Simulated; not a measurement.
# How long does r²SCAN take for K3VS4?

The system is a periodic cell of composition K3VS4. A relaxation of cell and atoms at the r²SCAN level (32 atoms, 4×4×4 k mesh) took 6.4 min, on 8 threads of an Intel Xeon 6975P-C (Granite Rapids). Every run below took under ten minutes.

Starting cell: 32 atoms, space group Pnma, edges of 9.216, 10.745 and 9.312 Å, angles of 90°, 28.82 Å³ per atom. Relaxations of cell and atoms, computed with an electronic-structure code. Settings: a 4×4×4 k mesh; no spin polarisation. Each run used 8 threads of an Intel Xeon 6975P-C (Granite Rapids).
- LDA (plane waves to 420 eV with PAW): 3.7 min; relaxed volume 24.95 Å³/atom, gap 1.49 eV
- PBE-D3(BJ) (plane waves to 420 eV with PAW): 4.2 min; relaxed volume 26.69 Å³/atom, gap 1.58 eV
- r²SCAN (plane waves to 500 eV with PAW): 6.4 min; relaxed volume 27.77 Å³/atom, gap 1.87 eV

No ratio to PBE-D3(BJ) is drawn for r²SCAN, since the runs differ in settings.

The r²SCAN run was launched with `dft run input.yaml --threads 8 --pin off --max-ram 22528MiB --backend cpu --events-out ev --progress --plain --runs-dir out`.

Times are wall-clock times, each measured once on a shared host, where other jobs can slow it. The times of the program are those of a development build of December 2026. Gaps are read on the k mesh, which can miss the band edges. The results hold for the settings shown, and need not be converged.
